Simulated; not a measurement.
C3H7ClOSi2: results and run times by method

C3H7ClOSi2 (SMILES [SiH3]O[SiH]1C=CC1Cl) has 14 atoms, and is taken here as neutral and with spin multiplicity 1. A run at the r²SCAN-D4/def2-SVP level (145 basis functions) needed 2.2 s, on 4 threads of an Arm Neoverse V2. Every run below took under ten seconds.

Neighbour distances include: C–Cl 1.79 Å, Si–O 1.61 to 1.63 Å, Si–C 1.89 to 1.94 Å, C–C 1.34 to 1.50 Å. Single points, run with an electronic-structure code. Hardware for each run: 4 threads of an Arm Neoverse V2.

Method     Basis                     Energy (hartree)  Wall time  Notes
r²SCAN-D4  def2-SVP (145 functions)  −1232.30704       2.2 s      no search from other starts
HF         STO-3G (54 functions)     −1215.91656       0.18 s

No cost ratio is given, since the runs differ in settings.

The r²SCAN-D4/def2-SVP run was launched with:
    dft run input.yaml --threads 4 --pin off --max-ram 7830MiB --events-out events.jsonl --progress --plain --runs-dir runs

Each time is the wall time of a single run on a host shared with other jobs, which makes it rough. The times of the program are those of a development build of December 2026. Unless noted, its times include a search for a lower state from other starts. The results hold for the settings shown, and need not be converged.
